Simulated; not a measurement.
# What HF and r²SCAN cost for C2H3F3Si

C2H3F3Si (SMILES FCC=[Si](F)F) has 9 atoms, and is taken here as neutral and with spin multiplicity 1. A run at the r²SCAN-D4/def2-SVP level (103 basis functions) took 1.9 s, on 2 threads of an Arm Neoverse V2. Every run below took under ten seconds.

Neighbour distances include: Si–F 1.59 Å, Si–C 1.75 Å, C–F 1.39 Å, C–C 1.50 Å. Single points, run with an electronic-structure code. Each run used 2 threads of an Arm Neoverse V2.

| Method | Basis | Energy (hartree) | HOMO–LUMO gap (eV) | Wall time | Notes |
| --- | --- | --- | --- | --- | --- |
| r²SCAN-D4 | def2-SVP (103 functions) | −666.49340 | 4.06 | 1.9 s | no search from other starts |
| HF | STO-3G (37 functions) | −656.19693 | – | 0.14 s |  |

No ratio is drawn from the two times, since the runs differ in settings.

The r²SCAN-D4/def2-SVP run was launched with `dft run input.yaml --threads 2 --pin off --max-ram 5220MiB --events-out events.jsonl --progress --plain --runs-dir runs`.

Times are wall-clock times, each measured once on a host shared with other jobs, which makes it rough. The program was a development build of December 2026, and later builds may differ in speed. Unless noted, its times include a search for a lower state from other starts. Results belong to these settings; their convergence is not shown here.
